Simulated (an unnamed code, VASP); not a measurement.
How long does HSE06 take for BN?

The system is a periodic cell of composition BN. A run at the HSE06 level (32 atoms, 1×1×1 shifted k mesh) finished in 5.6 s in the unnamed code, on 8 threads of an Arm Neoverse V2.

Cell: 32 atoms, space group F-43m, edges of 6.277 Å, angles of 109.5°, 5.95 Å³ per atom. Single points with forces, computed with the unnamed code. Settings: a 1×1×1 shifted k mesh; no spin polarisation.

Method  Basis                         Gap (eV)  Pressure (GPa)  Wall time  Hardware                                            Notes
LDA     PAW (an earlier set), 420 eV  8.52      −13.7           0.48 s     8 threads, Arm Neoverse V2                          also stress
PBE     PAW (an earlier set), 420 eV  8.63      –               0.46 s     8 threads, Arm Neoverse V2
r²SCAN  PAW (an earlier set), 500 eV  9.29      −4.6            0.79 s     8 threads, Arm Neoverse V2                          also stress
HSE06   PAW (an earlier set), 420 eV  10.28     −8.9            5.6 s      8 threads, Arm Neoverse V2                          also stress
HSE06   PAW (an earlier set), 420 eV  10.28     –               28 s       1 × NVIDIA H100 + 2 threads, AMD EPYC 7R13 (Zen 3)
PBE0    PAW (an earlier set), 420 eV  11.08     –               4.5 s      8 threads, Arm Neoverse V2

No ratio to PBE is drawn for the higher levels, since the runs differ in hardware or settings. From PBE to HSE06 (CPU) the gap goes from 8.63 to 10.28 eV.

The cell is the same as above. Single points, computed with VASP 6.6.1. Settings: plane waves to 520 eV with PAW (B, N); a 1×1×1 shifted k mesh; no spin polarisation.

Method  Gap (eV)  Pressure (GPa)  Hardware                                                 Notes
PBE     8.62      0.7             1 MPI rank, Intel Xeon 6975P-C (Granite Rapids)          also fields on a grid
r²SCAN  9.28      −3.2            1 MPI rank, Intel Xeon Platinum 8488C (Sapphire Rapids)
PBE0    11.22     −9.1            1 MPI rank, AMD EPYC (Zen 5)                             PRECFOCK = Fast; symmetry off; also fields on a grid

The gap is 2.60 eV wider with PBE0 than with PBE.

The HSE06 (CPU) run was launched with:
    dft run input.yaml --threads 8 --pin off --max-ram 18841MiB --backend cpu --events-out ev --progress --plain --runs-dir out

Times are wall-clock times, each measured once on a shared host, where other jobs can slow it. Other jobs may have used the GPU too. The unnamed code was a development build of December 2026, and later builds may differ in speed. Gaps are read on the k mesh, which can miss the band edges. The 1×1×1 mesh is coarse, and a denser one would cost more. Results belong to these settings; their convergence is not shown here.
